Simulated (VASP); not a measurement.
# Ba2In2SbH3: results and run times by method

The system is a crystal of composition Ba2In2SbH3. A run at the r²SCAN level (8 atoms, 6×6×4 k mesh) needed 9.2 min in VASP, with 1 MPI rank on an Intel Xeon (Emerald Rapids). Every run below took under ten minutes.

Cell: 8 atoms, space group P-3m1, edges of 5.784, 5.784 and 7.489 Å, angles of 90°, 90° and 120°, 27.12 Å³ per atom. Single points with forces and stress, computed with VASP 6.6.1. Settings: a 6×6×4 k mesh; no spin polarisation.

| Method | Basis | Gap (eV) | Pressure (GPa) | Largest force (eV/Å) | Wall time | Hardware |
| --- | --- | --- | --- | --- | --- | --- |
| PBE | PAW (Ba_sv, H, In_d, Sb), 500 eV | none | 0.2 | 0.003 | 2.5 min | 1 MPI rank, AMD EPYC (Zen 5) |
| r²SCAN | PAW (Ba_sv, H, In_d, Sb), 550 eV | none | −0.1 | 0.132 | 9.2 min | 1 MPI rank, Intel Xeon (Emerald Rapids) |

No ratio is drawn from the two times, since the runs differ in hardware and settings. The time of r²SCAN includes a first step with PBE, which took 2.4 min.

Each step of the r²SCAN run was launched with `mpirun -np 1 vasp_std > vasp.out`.

Times are wall-clock times, each measured once on a shared host, where other jobs can slow it. The results hold for the settings shown, and need not be converged.
